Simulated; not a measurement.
# In4As3N at 3 levels of theory: results, times and hardware

The system is a crystal of composition In4As3N. A run at the HSE06 level (8 atoms, 4×4×4 k mesh) finished in 4.6 min, on 4 threads of an Arm Neoverse V2. Every run below took under five minutes.

Cell: 8 atoms, space group I-42m, edges of 7.088 Å, angles of 131.3°, 131.3° and 71.3°, 24.58 Å³ per atom. Single points with forces, stress and bands on a path, computed with an electronic-structure code. Settings: no spin polarisation. Each run used 4 threads of an Arm Neoverse V2.
- PBE (plane waves to 420 eV with PAW; 6×6×6 mesh): 21 s; gap 0.07 eV, pressure 2.3 GPa, largest force 0.008 eV/Å
- r²SCAN (plane waves to 500 eV with PAW; 6×6×6 mesh): 22 s; gap 0.08 eV, pressure 0.0 GPa, largest force 0.001 eV/Å
- HSE06 (plane waves to 420 eV with PAW; 4×4×4 mesh): 4.6 min; gap 0.09 eV, pressure −0.2 GPa, largest force 0.047 eV/Å

No ratio to PBE is drawn for r²SCAN or HSE06, since the runs differ in settings.

Starting cell: 8 atoms, space group I-42m, edges of 7.170 Å, angles of 131.3°, 131.3° and 71.3°, 25.46 Å³ per atom. Relaxation of cell and atoms, run with an electronic-structure code. Settings: plane waves to 500 eV with PAW; a 6×6×6 k mesh; no spin polarisation. r²SCAN took 75 s on 4 threads of an Arm Neoverse V2. Result: relaxed volume 24.58 Å³/atom, gap 0.08 eV.

The HSE06 run was launched with `dft run input.yaml --threads 4 --pin off --max-ram 6451MiB --backend cpu --events-out ev --progress --plain --runs-dir out`.

Each time is the wall time of a single run on a shared host, where other jobs can slow it. The times of the program are those of a development build of December 2026. Gaps are read on the k mesh, which can miss the band edges. Results belong to these settings; their convergence is not shown here.
